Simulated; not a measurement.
# C4H5FS: results and run times by method

C4H5FS (SMILES FC1CC=CS1) has 11 atoms, and is taken here as neutral and with spin multiplicity 1. A run at the CCSD(T)/def2-SVP level (113 basis functions) finished in 21 s, on 2 threads of an Intel Xeon at 2.7 GHz. Every run below took under a minute.

Neighbour distances: C–S 1.77 to 1.84 Å, C–F 1.38 Å, C–C 1.34 to 1.53 Å, C–H 1.09 to 1.11 Å. Single points, run with an electronic-structure code. Hardware for each run: 2 threads of an Intel Xeon at 2.7 GHz.

| Method | Basis | Energy (hartree) | Correlation energy (hartree) | Wall time | Notes |
| --- | --- | --- | --- | --- | --- |
| MP2 | def2-TZVPP (267 functions) | −652.50772 | −1.07071 | 17 s | 10 frozen orbitals |
| CCSD(T) | def2-SVP (113 functions) | −651.92554 | −0.92746 | 21 s | 10 frozen orbitals |

No ratio is drawn from the two times, since the runs differ in settings.

Another geometry was used too. Neighbour distances: C–S 1.75 to 1.83 Å, C–F 1.37 Å, C–C 1.32 to 1.53 Å, C–H 1.07 to 1.09 Å. Single point, computed with an electronic-structure code. Settings: def2-SVP (113 functions); no search from other starts. r²SCAN-D4 took 3.9 s on 2 threads of an Intel Xeon at 2.7 GHz. Result: energy −652.96391 hartree.

The CCSD(T)/def2-SVP run was launched with `dft run input.yaml --threads 2 --pin off --max-ram 4350MiB --events-out events.jsonl --progress --plain --runs-dir runs`.

Each time is the wall time of a single run on a shared host, where other jobs can slow it. The program was a development build of December 2026, and later builds may differ in speed. Unless noted, its times include a search for a lower state from other starts. The results hold for the settings shown, and need not be converged.
